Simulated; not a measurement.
Ga64BAs63: results and run times by method

The system is a supercell of composition Ga64BAs63 with a charge of −1 per cell. A run at the r²SCAN level (128 atoms, 2×2×2 shifted k mesh) finished in 57 s, on one NVIDIA H100 GPU and 4 threads of an AMD EPYC 7R13 (Zen 3).

Cell: 128 atoms, edges of 16.023 Å, angles of 60°, 22.72 Å³ per atom. Single points with forces, run with an electronic-structure code. Settings: spin-polarised; total moment held. Hardware for each run: one NVIDIA H100 GPU and 4 threads of an AMD EPYC 7R13 (Zen 3).

Method  Basis                         k mesh         Gap (eV)  Largest force (eV/Å)  Net moment (μB)  Wall time  Notes
PBE     PAW (an earlier set), 420 eV  1×1×1          0.03      0.084                 1.00             8.9 s      started from an earlier run
r²SCAN  PAW (an earlier set), 500 eV  2×2×2 shifted  none      0.201                 1.00             57 s

No ratio is drawn from the two times, since the runs differ in settings.

Each time is the wall time of a single run on a shared host, where other jobs can slow it. Other jobs may have used the GPU too. The program was a development build of December 2026, and later builds may differ in speed. With spin, its times can include a search for a lower state. Gaps lie between the cell's highest filled and lowest empty level on the k mesh. The results hold for the settings shown, and need not be converged.
